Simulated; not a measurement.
# C3H4BF3O2 at 3 levels of theory: results, times and hardware

C3H4BF3O2 (SMILES FC1OBC(C(F)F)O1) has 13 atoms, and is taken here as neutral and with spin multiplicity 1. A run at the CCSD(T)/def2-SVP level (146 basis functions) finished in 62 s, on 4 threads of an Arm Neoverse V1. Every run below took under five minutes.

Neighbour distances include: C–F 1.36 Å, C–O 1.38 to 1.44 Å, B–O 1.35 Å, C–C 1.52 Å. Single points, computed with an electronic-structure code. Each run used 4 threads of an Arm Neoverse V1.
- MP2 (def2-TZVPP, 335 functions; 9 frozen orbitals): 9.9 s; energy −590.73573 hartree, correlation energy −1.77868 hartree
- CCSD(T) (def2-SVP, 146 functions; 9 frozen orbitals): 62 s; energy −589.70438 hartree, correlation energy −1.46007 hartree

No ratio is drawn from the two times, since the runs differ in settings.

Another geometry was used too. Neighbour distances include: C–F 1.35 to 1.38 Å, C–O 1.36 to 1.44 Å, B–O 1.33 Å, C–C 1.54 Å. Single point, computed with an electronic-structure code. Settings: def2-SVP (146 functions); no search from other starts. r²SCAN-D4 took 2.2 s on 4 threads of an Arm Neoverse V1. Result: energy −590.86017 hartree.

The CCSD(T)/def2-SVP run was launched with `dft run input.yaml --threads 4 --pin off --max-ram 7830MiB --events-out events.jsonl --progress --plain --runs-dir runs`.

Each time is the wall time of a single run on a shared host, where other jobs can slow it. The times of the program are those of a development build of December 2026. Unless noted, its times include a search for a lower state from other starts. Results belong to these settings; their convergence is not shown here.
